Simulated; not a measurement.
# The cost of calculations on C2H3BCl3N

C2H3BCl3N (SMILES CC#[N+][B-](Cl)(Cl)Cl) has 10 atoms, and is taken here as neutral and with spin multiplicity 1. A run at the CCSD(T)/def2-TZVPP level (292 basis functions) took 9.0 min, on 4 threads of an Arm Neoverse V1. Every run below took under ten minutes.

Neighbour distances include: B–Cl 1.82 Å, C–N 1.14 Å, C–C 1.44 Å, B–N 1.58 Å. Single points, run with an electronic-structure code. Hardware for each run: 4 threads of an Arm Neoverse V1.

| Method | Basis | Energy (hartree) | Correlation energy (hartree) | HOMO–LUMO gap (eV) | Dipole (D) | Wall time | Notes |
| --- | --- | --- | --- | --- | --- | --- | --- |
| LDA | def2-TZVPP (292 functions) | −1532.54559 | – | 3.77 | – | 2.1 s |  |
| BLYP-D4 | def2-TZVPP (292 functions) | −1538.39210 | – | 3.81 | – | 3.3 s |  |
| B97M-V | def2-TZVPP (292 functions) | −1538.08828 | – | 4.61 | – | 16 s |  |
| r²SCAN-D4 | def2-TZVPP (292 functions) | −1538.25868 | – | 4.39 | 9.47 | 8.0 s | also forces |
| HSE06-D4 | def2-TZVPP (292 functions) | −1537.76921 | – | 5.46 | – | 7.0 s |  |
| PBE0-D4 | def2-TZVPP (292 functions) | −1537.80165 | – | 6.24 | – | 6.0 s |  |
| ωB97X-V | def2-TZVPP (292 functions) | −1538.18800 | – | 10.91 | – | 14 s |  |
| B2PLYP | def2-TZVPP (292 functions) | −1537.91684 | – | – | – | 9.5 s | 19 frozen orbitals |
| MP2 | def2-QZVPP (528 functions) | −1536.66461 | −1.28851 | – | – | 40 s | 19 frozen orbitals |
| RPA@PBE | def2-TZVPP (292 functions) | −1537.15705 | −1.90265 | – | – | 8.0 s | 19 frozen orbitals |
| CCSD(T) | def2-TZVPP (292 functions) | −1536.63192 | −1.30032 | – | – | 9.0 min | 19 frozen orbitals |

On like hardware and at like settings, B2PLYP/def2-TZVPP took about 4.6 times as long as LDA/def2-TZVPP, RPA@PBE/def2-TZVPP about 3.9 times and CCSD(T)/def2-TZVPP about 260 times. No ratio to LDA/def2-TZVPP is drawn for r²SCAN-D4/def2-TZVPP or MP2/def2-QZVPP, since the runs differ in settings.

The CCSD(T)/def2-TZVPP run was launched with `dft run in.yaml --threads 4 --pin off --events-out ev --progress --plain --max-ram 11315MiB`.

Each time is the wall time of a single run on a host shared with other jobs, which makes it rough. The program was a development build of December 2026, and later builds may differ in speed. Unless noted, its times include a search for a lower state from other starts. The results hold for the settings shown, and need not be converged.
